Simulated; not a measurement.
# C4H3F2NS: results and run times by method

C4H3F2NS (SMILES FC(F)c1nccs1) has 11 atoms, and is taken here as neutral and with spin multiplicity 1. A run at the CCSD(T)/def2-SVP level (131 basis functions) finished in 22 s, on 4 threads of an Arm Neoverse V1. Every run below took under a minute.

Neighbour distances include: C–S 1.73 to 1.75 Å, C–F 1.36 Å, C–N 1.30 to 1.37 Å, C–C 1.37 to 1.50 Å. Single points, run with an electronic-structure code. Hardware for each run: 4 threads of an Arm Neoverse V1.

| Method | Basis | Energy (hartree) | Correlation energy (hartree) | Wall time | Notes |
| --- | --- | --- | --- | --- | --- |
| MP2 | def2-TZVPP (301 functions) | −805.72980 | −1.49814 | 7.8 s | 12 frozen orbitals |
| CCSD(T) | def2-SVP (131 functions) | −804.86133 | −1.25602 | 22 s | 12 frozen orbitals |

No ratio is drawn from the two times, since the runs differ in settings.

Another geometry was used too. Neighbour distances include: C–S 1.71 to 1.74 Å, C–F 1.36 Å, C–N 1.29 to 1.35 Å, C–C 1.36 to 1.49 Å. Single point, computed with an electronic-structure code. Settings: def2-SVP (131 functions); no search from other starts. r²SCAN-D4 took 1.7 s on 4 threads of an Arm Neoverse V1. Result: energy −806.18868 hartree.

The CCSD(T)/def2-SVP run was launched with `dft run input.yaml --threads 4 --pin off --max-ram 7830MiB --events-out events.jsonl --progress --plain --runs-dir runs`.

Each time is the wall time of a single run on a host shared with other jobs, which makes it rough. The times of the program are those of a development build of December 2026. Unless noted, its times include a search for a lower state from other starts. Results belong to these settings; their convergence is not shown here.
